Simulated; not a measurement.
# The cost of calculations on GaBH2Cl

GaBH2Cl has 5 atoms, and is taken here as neutral and with spin multiplicity 2. A run at the CCSD(T)/def2-SVP level (74 basis functions) took 12 s, on 1 thread of an Arm Neoverse V2. Every run below took under a minute.

Neighbour distances: Ga–B 1.99 Å, B–Cl 1.70 Å, Ga–H 1.56 Å. Single points, computed with an electronic-structure code. Settings: def2-SVP (74 functions); unrestricted. Each run used 1 thread of an Arm Neoverse V2.

| Method | Energy (hartree) | Correlation energy (hartree) | Wall time | Notes |
| --- | --- | --- | --- | --- |
| PBE | −2410.11350 | – | 3.9 s |  |
| SVWN5 | −2405.83823 | – | 1.6 s |  |
| r²SCAN | −2410.58850 | – | 8.7 s |  |
| HF | −2408.13896 | – | 2.8 s |  |
| B3LYP | −2410.70762 | – | 3.9 s |  |
| PBE0-D4 | −2410.20130 | – | 4.2 s |  |
| ωB97M-V | −2410.49437 | – | 19 s |  |
| MP2 | −2408.55080 | −0.41184 | 2.8 s | 15 frozen orbitals |
| CCSD(T) | −2408.58943 | −0.45047 | 12 s | 15 frozen orbitals |

No ratio to PBE is drawn for the higher levels, because of different settings or searches for a lower state. MP2 gives 91 % of the correlation energy of CCSD(T).

The CCSD(T) run was launched with `dft run molecule.yaml --threads 1 --pin off --max-ram 3480MiB --events-out events.jsonl --progress --plain --runs-dir runs`.

Each time is the wall time of a single run on a host shared with other jobs, which makes it rough. The times of the program are those of a development build of December 2026. Unless noted, its times include a search for a lower state from other starts. The results hold for the settings shown, and need not be converged.
